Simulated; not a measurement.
# InH3O3: results and run times by method

InH3O3 has 7 atoms, and is taken here with a charge of +1 and with spin multiplicity 2. A run at the PBE0-D4/def2-TZVP level (161 basis functions) needed 11 s, on 2 threads of an Arm Neoverse V2, building on an earlier run.

Neighbour distances: In–O 2.00 Å, O–H 0.97 Å. Single points, run with an electronic-structure code. Settings: def2-TZVP (161 functions); unrestricted; no search from other starts; core potential; started from an earlier run. Hardware for each run: 2 threads of an Arm Neoverse V2.

| Method | Energy (hartree) | Wall time |
| --- | --- | --- |
| PBE-D4 | −417.16207 | 3.3 s |
| r²SCAN-D4 | −417.34404 | 8.5 s |
| PBE0-D4 | −417.12316 | 11 s |

No ratio to PBE-D4 is drawn for r²SCAN-D4 or PBE0-D4, because of a start from an earlier run.

The PBE0-D4 run was launched with `dft run in.yaml --threads 2 --pin off --events-out ev --progress --plain --max-ram 4352MiB`.

Each time is the wall time of a single run on a host shared with other jobs, which makes it rough. The times of the program are those of a development build of December 2026. Results belong to these settings; their convergence is not shown here.
